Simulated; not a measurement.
How long does CCSD(T) take for C5H7N3?

C5H7N3 (SMILES Cc1cc(C=N)n[nH]1) has 15 atoms, and is taken here as neutral and with spin multiplicity 1. A run at the CCSD(T)/def2-SVP level (147 basis functions) took 38 s, on 4 threads of an Arm Neoverse V2. Every run below took under a minute.

Neighbour distances include: N–N 1.34 Å, C–N 1.29 to 1.38 Å, C–C 1.39 to 1.49 Å, N–H 1.02 to 1.03 Å. Single points, run with an electronic-structure code. Each one ran with 4 threads of an Arm Neoverse V2.

Method   Basis                       Energy (hartree)  Correlation energy (hartree)  Wall time  Notes
MP2      def2-TZVPP (346 functions)  −358.26774        −1.41384                      9.9 s      8 frozen orbitals
CCSD(T)  def2-SVP (147 functions)    −357.70591        −1.25314                      38 s       8 frozen orbitals

No ratio is drawn from the two times, since the runs differ in settings.

Another geometry was used too. Neighbour distances include: N–N 1.32 Å, C–N 1.26 to 1.36 Å, C–C 1.37 to 1.48 Å, N–H 1.01 to 1.02 Å. Single point, run with an electronic-structure code. Settings: def2-SVP (147 functions); no search from other starts. r²SCAN-D4 took 1.9 s on 4 threads of an Arm Neoverse V2. Result: energy −358.50522 hartree.

The CCSD(T)/def2-SVP run was launched with:
    dft run input.yaml --threads 4 --pin off --max-ram 7830MiB --events-out events.jsonl --progress --plain --runs-dir runs

Times are wall-clock times, each measured once on a host shared with other jobs, which makes it rough. The times of the program are those of a development build of December 2026. Unless noted, its times include a search for a lower state from other starts. Results belong to these settings; their convergence is not shown here.
